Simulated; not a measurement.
# Timings for CH3PSi2: HF and r²SCAN

CH3PSi2 has 7 atoms, and is taken here as neutral and with spin multiplicity 1. A run at the r²SCAN-D4/def2-SVP level (83 basis functions) needed 1.4 s, on 2 threads of an Intel Xeon Platinum 8259CL (Cascade Lake). Every run below took under ten seconds.

Neighbour distances include: Si–P 2.20 Å, Si–Si 2.64 Å, Si–C 1.82 Å, Si–H 1.46 Å. Single points, run with an electronic-structure code. Each one ran with 2 threads of an Intel Xeon Platinum 8259CL (Cascade Lake).

| Method | Basis | Energy (hartree) | HOMO–LUMO gap (eV) | Wall time | Notes |
| --- | --- | --- | --- | --- | --- |
| r²SCAN-D4 | def2-SVP (83 functions) | −959.74375 | 0.78 | 1.4 s | no search from other starts |
| HF | STO-3G (35 functions) | −947.08109 | – | 0.22 s |  |

No cost ratio is given, since the runs differ in settings.

The r²SCAN-D4/def2-SVP run was launched with `dft run input.yaml --threads 2 --pin off --max-ram 4350MiB --events-out events.jsonl --progress --plain --runs-dir runs`.

Times are wall-clock times, each measured once on a host shared with other jobs, which makes it rough. The times of the program are those of a development build of December 2026. Unless noted, its times include a search for a lower state from other starts. The results hold for the settings shown, and need not be converged.
